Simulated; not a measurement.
# The cost of calculations on SnH3O2Cl

SnH3O2Cl has 7 atoms, and is taken here as neutral and with spin multiplicity 1. A geometry optimisation at the BHLYP-D4/def2-mTZVP level (115 basis functions) needed 33 s, on 4 threads of an Intel Xeon Platinum 8488C (Sapphire Rapids). Every run below took under a minute.

Neighbour distances at the start: Sn–Cl 2.44 Å, Sn–O 1.96 Å, O–H 0.96 to 0.98 Å. No bond of normal length joins SnHOCl and H2O, which come within 2.95 Å. Geometry optimisation, run with an electronic-structure code. Settings: def2-mTZVP (115 functions); core potential. BHLYP-D4 took 33 s on 4 threads of an Intel Xeon Platinum 8488C (Sapphire Rapids). Result: energy −826.78205 hartree, dipole 3.87 D.

Neighbour distances at the start: Sn–Cl 2.40 Å, Sn–O 2.07 Å, O–H 0.98 to 0.99 Å. No bond of normal length joins SnHOCl and H2O, which come within 2.03 Å. Geometry optimisation, run with an electronic-structure code. Settings: def2-SVP (87 functions); core potential. PBE took 18 s on 2 threads of an Intel Xeon Platinum 8488C (Sapphire Rapids). Result: energy −826.23075 hartree, dipole 5.29 D.

The BHLYP-D4/def2-mTZVP run was launched with `dft run input.yaml --threads 4 --pin off --max-ram 5120MiB --backend cpu --events-out ev --progress --plain --runs-dir out`.

Each time is the wall time of a single run on a shared host, where other jobs can slow it. The times of the program are those of a development build of December 2026. Unless noted, its times include a search for a lower state from other starts. The results hold for the settings shown, and need not be converged.
